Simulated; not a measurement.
# What PBE and r²SCAN cost for LuPd

The system is a crystal of composition LuPd. A relaxation of cell and atoms at the r²SCAN level (4 atoms, 10×10×8 k mesh) finished in 2.2 min, on 8 threads of an Arm Neoverse V1. Every run below took under five minutes.

Starting cell: 4 atoms, space group Cmcm, edges of 5.552, 5.552 and 4.444 Å, angles of 90°, 90° and 140.9°, 21.60 Å³ per atom. Relaxation of cell and atoms, run with an electronic-structure code. Further output: fields on a grid. Settings: plane waves to 500 eV with PAW; a 10×10×8 k mesh; no spin polarisation. r²SCAN took 2.2 min on 8 threads of an Arm Neoverse V1. Result: relaxed volume 20.80 Å³/atom, no gap.

Starting cell: 4 atoms, space group Cmcm, edges of 5.577, 5.577 and 4.473 Å, angles of 90°, 90° and 140.7°, 22.03 Å³ per atom. Relaxation of cell and atoms, run with an electronic-structure code. Settings: plane waves to 420 eV with PAW; a 10×10×8 k mesh; no spin polarisation. PBE took 47 s on 8 threads of an Arm Neoverse V2. Result: relaxed volume 21.35 Å³/atom, no gap.

The r²SCAN run was launched with `dft run input.yaml --threads 8 --pin off --max-ram 14336MiB --backend cpu --events-out ev --progress --plain --runs-dir out`.

Times are wall-clock times, each measured once on a shared host, where other jobs can slow it. The program was a development build of December 2026, and later builds may differ in speed. Results belong to these settings; their convergence is not shown here.
